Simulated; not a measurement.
# What MP2 and CCSD(T) cost for Si3HOF

Si3HOF (SMILES O[Si]1=[Si]=[Si]1F) has 6 atoms, and is taken here as neutral and with spin multiplicity 1. A run at the CCSD(T)/def2-SVP level (87 basis functions) needed 4.8 s, on 1 thread of an Intel Xeon 6975P-C (Granite Rapids). Every run below took under ten seconds.

Neighbour distances: Si–Si 2.12 to 2.32 Å, Si–F 1.63 Å, Si–O 1.65 Å, O–H 0.97 Å. Single points, run with an electronic-structure code. Hardware for each run: 1 thread of an Intel Xeon 6975P-C (Granite Rapids).
- MP2 (def2-TZVPP, 202 functions; 17 frozen orbitals): 6.3 s; energy −1042.60099 hartree, correlation energy −0.81109 hartree
- CCSD(T) (def2-SVP, 87 functions; 17 frozen orbitals): 4.8 s; energy −1041.93186 hartree, correlation energy −0.68283 hartree

No ratio is drawn from the two times, since the runs differ in settings.

The CCSD(T)/def2-SVP run was launched with `dft run input.yaml --threads 1 --pin off --max-ram 2610MiB --events-out events.jsonl --progress --plain --runs-dir runs`.

Each time is the wall time of a single run on a shared host, where other jobs can slow it. The times of the program are those of a development build of December 2026. Unless noted, its times include a search for a lower state from other starts. Results belong to these settings; their convergence is not shown here.
